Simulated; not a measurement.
# What r²SCAN and CCSD(T) cost for AlSiNH4Br

AlSiNH4Br (SMILES [SiH2][NH][AlH][Br]) has 8 atoms, and is taken here as neutral and with spin multiplicity 2. A run at the CCSD(T)/def2-SVP level (102 basis functions) took 26 s, on 2 threads of an Arm Neoverse V1. Every run below took under a minute.

Neighbour distances include: Al–Br 2.26 Å, Si–N 1.76 Å, Al–N 1.79 Å, Si–H 1.49 to 1.50 Å. Single points, computed with an electronic-structure code. Settings: unrestricted. Each run used 2 threads of an Arm Neoverse V1.

| Method | Basis | Energy (hartree) | Correlation energy (hartree) | Wall time | Notes |
| --- | --- | --- | --- | --- | --- |
| MP2 | def2-TZVPP (219 functions) | −3160.84798 | −0.66300 | 8.4 s | 20 frozen orbitals |
| CCSD(T) | def2-SVP (102 functions) | −3160.20184 | −0.59014 | 26 s | 20 frozen orbitals |

No cost ratio is given, since the runs differ in settings.

Another geometry was used too. Neighbour distances include: Al–Br 2.25 Å, Si–N 1.76 Å, Al–N 1.79 Å, Si–H 1.46 Å. Single point, computed with an electronic-structure code. Settings: def2-SVP (102 functions); unrestricted; no search from other starts. r²SCAN-D4 took 3.9 s on 2 threads of an Arm Neoverse V1. Result: energy −3162.69310 hartree.

The CCSD(T)/def2-SVP run was launched with `dft run input.yaml --threads 2 --pin off --max-ram 4350MiB --events-out events.jsonl --progress --plain --runs-dir runs`.

Times are wall-clock times, each measured once on a shared host, where other jobs can slow it. The program was a development build of December 2026, and later builds may differ in speed. Unless noted, its times include a search for a lower state from other starts. The results hold for the settings shown, and need not be converged.
